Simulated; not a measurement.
# AlBSiH5Cl at 2 levels of theory: results, times and hardware

AlBSiH5Cl (SMILES B[SiH2][AlH][Cl]) has 9 atoms, and is taken here as neutral and with spin multiplicity 1. A run at the r²SCAN-D4/def2-SVP level (93 basis functions) took 1.6 s, on 2 threads of an Intel Xeon Platinum 8259CL (Cascade Lake).

Neighbour distances include: Al–Cl 2.03 Å, Al–Si 2.43 Å, B–Si 1.97 Å, Si–H 1.49 Å. Single points, run with an electronic-structure code. Each run used 2 threads of an Intel Xeon Platinum 8259CL (Cascade Lake).

| Method | Basis | Energy (hartree) | HOMO–LUMO gap (eV) | Wall time | Notes |
| --- | --- | --- | --- | --- | --- |
| r²SCAN-D4 | def2-SVP (93 functions) | −1019.54996 | 3.30 | 1.6 s | no search from other starts |
| HF | STO-3G (37 functions) | −1006.54547 | – | 0.22 s |  |

No cost ratio is given, since the runs differ in settings.

The r²SCAN-D4/def2-SVP run was launched with `dft run input.yaml --threads 2 --pin off --max-ram 4350MiB --events-out events.jsonl --progress --plain --runs-dir runs`.

Times are wall-clock times, each measured once on a shared host, where other jobs can slow it. The program was a development build of December 2026, and later builds may differ in speed. Unless noted, its times include a search for a lower state from other starts. The results hold for the settings shown, and need not be converged.
